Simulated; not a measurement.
# C4H6OSSi at 3 levels of theory: results, times and hardware

C4H6OSSi (SMILES Oc1ccc([SiH3])s1) has 13 atoms, and is taken here as neutral and with spin multiplicity 1. A run at the CCSD(T)/def2-SVP level (136 basis functions) took 42 s, on 2 threads of an AMD EPYC 7R43 (Zen 3). Every run below took under a minute.

Neighbour distances include: C–S 1.75 to 1.76 Å, Si–C 1.87 Å, C–O 1.35 Å, C–C 1.38 to 1.42 Å. Single points, computed with an electronic-structure code. Each run used 2 threads of an AMD EPYC 7R43 (Zen 3).
- MP2 (def2-TZVPP, 323 functions; 15 frozen orbitals): 20 s; energy −917.54415 hartree, correlation energy −1.17207 hartree
- CCSD(T) (def2-SVP, 136 functions; 15 frozen orbitals): 42 s; energy −916.89717 hartree, correlation energy −1.03170 hartree

No ratio is drawn from the two times, since the runs differ in settings.

Another geometry was used too. Neighbour distances include: C–S 1.74 Å, Si–C 1.87 Å, C–O 1.35 Å, C–C 1.36 to 1.41 Å. Single point, computed with an electronic-structure code. Settings: def2-SVP (136 functions); no search from other starts. r²SCAN-D4 took 6.0 s on 2 threads of an AMD EPYC 7R43 (Zen 3). Result: energy −918.35646 hartree, HOMO–LUMO gap 4.33 eV.

The CCSD(T)/def2-SVP run was launched with `dft run input.yaml --threads 2 --pin off --max-ram 5220MiB --events-out events.jsonl --progress --plain --runs-dir runs`.

Times are wall-clock times, each measured once on a host shared with other jobs, which makes it rough. The times of the program are those of a development build of December 2026. Unless noted, its times include a search for a lower state from other starts. Results belong to these settings; their convergence is not shown here.
